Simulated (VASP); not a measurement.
# MgO (Fm-3m) in VASP: further runs

Aim: see how the results for MgO move with the level of theory and the settings. Levels: PBE, PBE+D3(BJ), LDA. Tasks: elastic constants, optimise, band structure.

Program: VASP 6.6.1. These are calculated values, not measurements. Logs are shortened: lines on timing, memory, paths and dates and some standing lists are left out, and cuts for length are marked.

**What was measured.**

From “Electronic structure of alkaline earth and post-transition metal oxides”, 2009, arxiv:0908.1581, for a bulk crystal of MgO: band gap 7.83 eV.

The results are compared with them further down.

### Step 1. The structure

Symmetry: Fm-3m, No. 225, cubic system. Conventional cell: a = 4.194 Å, b = 4.194 Å, c = 4.194 Å, α = 90.00°, β = 90.00°, γ = 90.00°. Mg (site symmetry m-3m) has 6 O at 2.10 Å as nearest neighbours. O (site symmetry m-3m) has 6 Mg at 2.10 Å as nearest neighbours.

The cell is a database's computed one.

### Step 2. Elastic constants, PBE

Input file INCAR:

```
PREC = Accurate ; ENCUT = 600
EDIFF = 1E-8 ; ISMEAR = 0
SIGMA = 0.01 ; LREAL = F
LASPH = T ; NELM = 60
ALGO = Normal ; ISIF = 3
LWAVE = F ; LCHARG = F
GGA = PE ; IBRION = 6
NFREE = 2 ; POTIM = 0.015
NSW = 1
```

Input file KPOINTS:

```
Automatic mesh
0
Gamma
  8 8 8
```

Input file POSCAR:

```
MgO
1.0
    0.0000000000      2.0970013927      2.0970013927
    2.0970013927      0.0000000000      2.0970013927
    2.0970013927      2.0970013927      0.0000000000
Mg O
1 1
Direct
    0.0000000000      0.0000000000      0.0000000000
    0.5000000000      0.5000000000      0.5000000000
```

Potentials or basis: VASP PAW PBE potentials, release 64 (Mg, O).

Command:

```sh
> cat potpaw_PBE.64/Mg/POTCAR potpaw_PBE.64/O/POTCAR > POTCAR
> mpirun -np 1 vasp_std > vasp.out
```

OUTCAR:

```text
PREC = Accurate
   ENCUT = 600
   EDIFF = 1E-8
   ISMEAR = 0
   LREAL = F
   LASPH = T
   NELM = 60
   ISIF = 3
   GGA = PE
   IBRION = 6
   NFREE = 2
   POTIM = 0.015
   NSW = 1

 ion  position               nearest neighbor table
   1  0.000  0.000  0.000-   2 2.10   2 2.10   2 2.10   2 2.10   2 2.10   2 2.10
   2  0.500  0.500  0.500-   1 2.10   1 2.10   1 2.10   1 2.10   1 2.10   1 2.10

  LATTYP: Found a face centered cubic cell.
 ALAT       =     4.1940027854

  Lattice vectors:

 A1 = (   0.0000000000,   2.0970013927,   2.0970013927)
 A2 = (   2.0970013927,   0.0000000000,   2.0970013927)
 A3 = (   2.0970013927,   2.0970013927,   0.0000000000)

Analysis of symmetry for initial positions (statically):
=====================================================================
 Subroutine PRICEL returns:
 Original cell was already a primitive cell.

 Routine SETGRP: Setting up the symmetry group for a
 face centered cubic supercell.

 Subroutine GETGRP returns: Found 48 space group operations
 (whereof 48 operations were pure point group operations)
 out of a pool of 48 trial point group operations.

The static configuration has the point symmetry O_h .

Analysis of symmetry for dynamics (positions and initial velocities):
=====================================================================
 Subroutine PRICEL returns:
 Original cell was already a primitive cell.

 Routine SETGRP: Setting up the symmetry group for a
 face centered cubic supercell.

 Subroutine GETGRP returns: Found 48 space group operations
 (whereof 48 operations were pure point group operations)
 out of a pool of 48 trial point group operations.

The dynamic configuration has the point symmetry O_h .

 Subroutine INISYM returns: Found 48 space group operations
 (whereof 48 operations are pure point group operations),
 and found     1 'primitive' translations

----------------------------------------------------------------------------------------

                                     Primitive cell

  volume of cell :      18.4428

  direct lattice vectors                    reciprocal lattice vectors
     0.000000000  2.097001393  2.097001393    -0.238435702  0.238435702  0.238435702
     2.097001393  0.000000000  2.097001393     0.238435702 -0.238435702  0.238435702
     2.097001393  2.097001393  0.000000000     0.238435702  0.238435702 -0.238435702

  length of vectors
     2.965607810  2.965607810  2.965607810     0.412982751  0.412982751  0.412982751

  position of ions in fractional coordinates (direct lattice)
     0.000000000  0.000000000  0.000000000
     0.500000000  0.500000000  0.500000000

  ion indices of the primitive-cell ions
   primitive index   ion index
                 1           1
                 2           2

----------------------------------------------------------------------------------------

 KPOINTS: Automatic mesh

Automatic generation of k-mesh.
 Grid dimensions read from file:
 generate k-points for:    8    8    8

 Generating k-lattice:

  Cartesian coordinates                     Fractional coordinates (reciprocal lattice)
    -0.029804463  0.029804463  0.029804463     0.125000000  0.000000000  0.000000000
     0.029804463 -0.029804463  0.029804463     0.000000000  0.125000000  0.000000000
     0.029804463  0.029804463 -0.029804463     0.000000000  0.000000000  0.125000000

  Length of vectors
     0.051622844  0.051622844  0.051622844

[... 101 lines left out ...]
  free energy    TOTEN  =       -11.90108676 eV

  energy without entropy =      -11.90108676  energy(sigma->0) =      -11.90108676

------------------------ aborting loop because EDIFF is reached ----------------------------------------

  FORCE on cell =-STRESS in cart. coord.  units (eV):
  Direction    XX          YY          ZZ          XY          YZ          ZX
  --------------------------------------------------------------------------------------
  -------------------------------------------------------------------------------------
  Total        0.6829220      0.6829220      0.6829220     -0.0000000     -0.0000000      0.0000000
  in kB       59.3274260     59.3274260     59.3274260     -0.0000000     -0.0000000      0.0000000
  external PRESSURE =      59.3274260 kB  Pullay stress =       0.0000000 kB
[... 89 lines left out ...]
  FREE ENERGIE OF THE ION-ELECTRON SYSTEM (eV)
  ---------------------------------------------------
  free  energy   TOTEN  =       -11.8863461229 eV

  energy  without entropy=      -11.8863461229  energy(sigma->0) =      -11.88634612

[... ionic steps 4 to 14 ...]

--------------------------------------- Ionic step       15  -------------------------------------------

 number of electron       8.0000004 magnetization

------------------------ aborting loop because EDIFF is reached ----------------------------------------
[... 67 lines left out ...]
--------------------------------------- Ionic step       17  -------------------------------------------

 number of electron       8.0000002 magnetization

 Free energy of the ion-electron system (eV)
  ---------------------------------------------------
  ext. energy  EPLUGINS =         0.00000000
  ---------------------------------------------------
  free energy    TOTEN  =       -11.90042143 eV

  energy without entropy =      -11.90042143  energy(sigma->0) =      -11.90042143

 E-fermi :   3.3332     XC(G=0): -11.1394

 val. band max:        3.2819921878   @ k =   0.0000   0.0000   0.0000
 cond. band min:       8.1363432707   @ k =   0.0000   0.0000   0.0000
 fundamental gap:      4.8543510830
 Fermi energy:         3.3331903707

 k-point     1 :       0.0000    0.0000    0.0000
  band No.  band energies     occupation
      1     -14.0469      2.00000
      2       3.2817      2.00000
      3       3.2820      2.00000
      4       3.2820      2.00000
      5       8.1363      0.00000
      6      19.1581      0.00000
      7      19.1586      0.00000
      8      19.1586      0.00000
[... 243 lines left out ...]
 k-point    24 :      -0.3750    0.2500    0.1250
  band No.  band energies     occupation
      1     -12.5770      2.00000
      2      -0.7674      2.00000
      3       1.3197      2.00000
      4       2.2788      2.00000
      5      13.0475      0.00000
      6      15.6045      0.00000
      7      16.9148      0.00000
      8      20.3412      0.00000

 [... further k-points ...]
[... 5 lines left out ...]
  --------------------------------------------------------------------------------------
  -------------------------------------------------------------------------------------
  Total        0.6921744      0.6822997      0.6822997      0.0000000     -0.0000000      0.0000000
  in kB       60.1312122     59.2733690     59.2733690      0.0000000     -0.0000000      0.0000000
  external PRESSURE =      59.5593167 kB  Pullay stress =       0.0000000 kB
[... 17 lines left out ...]
  FREE ENERGIE OF THE ION-ELECTRON SYSTEM (eV)
  ---------------------------------------------------
  free  energy   TOTEN  =       -11.9004214281 eV

  energy  without entropy=      -11.9004214281  energy(sigma->0) =      -11.90042143

 INTERNAL STRAIN TENSORS FROM STRAINED CELLS
 ============================================

 INTERNAL STRAIN TENSOR FOR ION    1 for displacements in x,y,z  (eV/Angst):
          X           Y           Z          XY          YZ          ZX
  --------------------------------------------------------------------------------
  x     0.00000     0.00000    -0.00000     0.00000     0.00000    -0.00000
  y     0.00000     0.00000    -0.00000     0.00000     0.00000     0.00000
  z    -0.00000     0.00000     0.00000     0.00000    -0.00000    -0.00000

 INTERNAL STRAIN TENSORS FROM DISPLACED ATOMS
 ============================================

 INTERNAL STRAIN TENSOR FOR ION    1 for displacements in x,y,z  (eV/Angst):
          X           Y           Z          XY          YZ          ZX
  --------------------------------------------------------------------------------
  x     0.00000     0.00000     0.00000     0.00000     0.00000     0.00000
  y     0.00000     0.00000     0.00000     0.00000     0.00000     0.00000
  z     0.00000     0.00000     0.00000     0.00000     0.00000     0.00000

 INTERNAL STRAIN TENSOR FOR ION    2 for displacements in x,y,z  (eV/Angst):
          X           Y           Z          XY          YZ          ZX
  --------------------------------------------------------------------------------
  x     0.00000     0.00000     0.00000     0.00000     0.00000     0.00000
  y     0.00000     0.00000     0.00000     0.00000     0.00000     0.00000
  z     0.00000     0.00000     0.00000     0.00000     0.00000     0.00000

 Eigenvectors and eigenvalues of the dynamical matrix
 ----------------------------------------------------

   1 f  =   12.222081 THz    76.793599 2PiTHz  407.684737 cm-1    50.546443 meV
             X         Y         Z           dx          dy          dz
      0.000000  0.000000  0.000000     0.053942    0.627582    0.000000
      2.097001  2.097001  2.097001    -0.066512   -0.773826    0.000000
[... 21 lines left out ...]
   6 f/i=    0.002546 THz     0.015996 2PiTHz    0.084921 cm-1     0.010529 meV
             X         Y         Z           dx          dy          dz
      0.000000  0.000000  0.000000     0.260212   -0.731793    0.000000
      2.097001  2.097001  2.097001     0.211035   -0.593493    0.000000

--------------------------------------------------------------------------------------------------------

 ELASTIC MODULI CONTR FROM IONIC RELAXATION (kBar)
 Direction    XX          YY          ZZ          XY          YZ          ZX
 --------------------------------------------------------------------------------
 XX           0.0000      0.0000      0.0000      0.0000      0.0000      0.0000
 YY           0.0000      0.0000      0.0000      0.0000      0.0000      0.0000
 ZZ           0.0000      0.0000      0.0000      0.0000      0.0000      0.0000
 XY           0.0000      0.0000      0.0000      0.0000      0.0000      0.0000
 YZ           0.0000      0.0000      0.0000      0.0000      0.0000      0.0000
 ZX           0.0000      0.0000      0.0000      0.0000      0.0000      0.0000
 --------------------------------------------------------------------------------

 TOTAL ELASTIC MODULI (kBar)
 Direction    XX          YY          ZZ          XY          YZ          ZX
 --------------------------------------------------------------------------------
 XX        3222.6506    940.3668    940.3668      0.0000      0.0000     -0.0000
 YY         940.3668   3222.6506    940.3668     -0.0000     -0.0000     -0.0000
 ZZ         940.3668    940.3668   3222.6506      0.0000      0.0000      0.0000
 XY           0.0000     -0.0000      0.0000   1491.5592     -0.0000      0.0000
 YZ           0.0000     -0.0000      0.0000     -0.0000   1491.5592      0.0000
 ZX          -0.0000     -0.0000      0.0000      0.0000      0.0000   1491.5592
 --------------------------------------------------------------------------------
```

It took 2.2 min on 1 thread of Intel Xeon Platinum 8488C (Sapphire Rapids), shared host; peak memory 0.19 GiB.

What came out:

| Quantity | Value |
| --- | --- |
| Elastic constants C11, C12, C44 | 328, 100, 149 GPa |
| Voigt bulk modulus | 176 GPa |
| Highest phonon frequency at Γ, LO-TO splitting left out | 408 cm⁻¹ |

Phonon frequencies in cm⁻¹ (negative: imaginary):
```
              q point        frequencies
(0.000, 0.000, 0.000)  0 0 0 408 408 408
```

Elastic tensor in Voigt notation (GPa, in the Cartesian axes of the cell as first typed):
```
328 100 100   0   0   0
100 328 100   0   0   0
100 100 328   0   0   0
  0   0   0 149   0   0
  0   0   0   0 149   0
  0   0   0   0   0 149
```

Clamped-ion elastic tensor (GPa):
```
328 100 100   0   0   0
100 328 100   0   0   0
100 100 328   0   0   0
  0   0   0 149   0   0
  0   0   0   0 149   0
  0   0   0   0   0 149
```

On the elastic constants: the cell is under a pressure of 5.9 GPa, the mean of the first three numbers on OUTCAR's first "in kB" line. With IBRION = 6, VASP's tables follow a convention in which the nine constants of the upper-left block (C11, C12, …, C33) lack the cell's pressure, while stability, moduli and sound speeds follow from the slopes of stress against strain, which include it. So 5.9 GPa was added to those nine, and the others, such as C44, are unchanged. That makes C11 328 GPa in place of 322, and the Voigt bulk modulus 176 GPa in place of 170. The table in the OUTCAR excerpt is as VASP printed it.

Caveat: the cell is under stress, which shifts elastic constants.

### Step 3. Optimise, PBE+D3(BJ)

Input file INCAR:

```
GGA = PE
IVDW = 12
ISMEAR = 0
SIGMA = 0.03
LWAVE = False
LCHARG = False
ISIF = 2
NSW = 120
PREC = Normal
LASPH = True
LREAL = False
ALGO = Normal
EDIFF = 1E-4
NELM = 120
GGA_COMPAT = False
IBRION = 2
EDIFFG = -0.1
NELMIN = 4
ENCUT = 640
EFERMI = MIDGAP
KPAR = 2
POTIM = 0.8
```

Input file KPOINTS:

```
Automatic mesh
0
Gamma
  6 6 6
  0 0 0
```

POSCAR, as its differences from that of step 2:

```diff
@@ -9,2 +9,2 @@
     0.0000000000      0.0000000000      0.0000000000
-    0.5000000000      0.5000000000      0.5000000000
+    0.5119217900      0.5119217900      0.4880782100
```

Potentials or basis: VASP PAW PBE potentials, release 64 (Mg, O).

Command:

```sh
> cat potpaw_PBE.64/Mg/POTCAR potpaw_PBE.64/O/POTCAR > POTCAR
> mpirun -np 2 vasp_std > vasp.out
```

It took 3.2 min on 2 MPI ranks of Intel Xeon Platinum 8259CL at 2.50GHz (Skylake/Cascade Lake), shared host.

Caveat: the k mesh is coarse (spacing up to 0.43 Å⁻¹), so the values aren't converged; least setting not reached in the range.

(Part 1 of 2 ends here.)
